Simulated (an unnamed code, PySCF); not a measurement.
# What r²SCAN and CCSD(T) cost for C3H8B2O

C3H8B2O (SMILES BOBCC=C) has 14 atoms, and is taken here as neutral and with spin multiplicity 1. A run at the CCSD(T)/def2-SVP level (124 basis functions) needed 24 s in the unnamed code, on 2 threads of an Arm Neoverse V1. Every run below took under a minute.

Neighbour distances include: B–O 1.33 to 1.42 Å, C–C 1.36 to 1.48 Å, B–C 1.61 Å, C–H 1.09 to 1.11 Å. Single points, run with the unnamed code. Hardware for each run: 2 threads of an Arm Neoverse V1.

| Method | Basis | Energy (hartree) | Correlation energy (hartree) | Wall time | Notes |
| --- | --- | --- | --- | --- | --- |
| MP2 | def2-TZVPP (298 functions) | −243.57174 | −0.94665 | 11 s | 6 frozen orbitals |
| CCSD(T) | def2-SVP (124 functions) | −243.21023 | −0.85792 | 24 s | 6 frozen orbitals |

No cost ratio is given, since the runs differ in settings.

Another geometry was used too. Neighbour distances include: B–O 1.30 Å, C–C 1.32 to 1.49 Å, B–C 1.61 Å, C–H 1.08 to 1.09 Å. NMR calculation, computed with PySCF 2.14.0 (with in-house routines). Settings: pcSseg-1 (142 functions); density fitting; HSE06. Result: mean C shielding 86.1 ppm, mean H shielding 27.06 ppm, HOMO–LUMO gap 5.90 eV.

Neighbour distances include: B–O 1.30 Å, C–C 1.32 to 1.49 Å, B–C 1.61 Å, C–H 1.08 to 1.09 Å. Single point, run with the unnamed code. Settings: def2-SVP (124 functions); no search from other starts. r²SCAN-D4 took 2.4 s on 2 threads of an Arm Neoverse V1. Result: energy −243.76139 hartree.

The CCSD(T)/def2-SVP run was launched with `dft run input.yaml --threads 2 --pin off --max-ram 4350MiB --events-out events.jsonl --progress --plain --runs-dir runs`.

Times are wall-clock times, each measured once on a host shared with other jobs, which makes it rough. The unnamed code was a development build of December 2026, and later builds may differ in speed. Unless noted, its times include a search for a lower state from other starts. The results hold for the settings shown, and need not be converged.
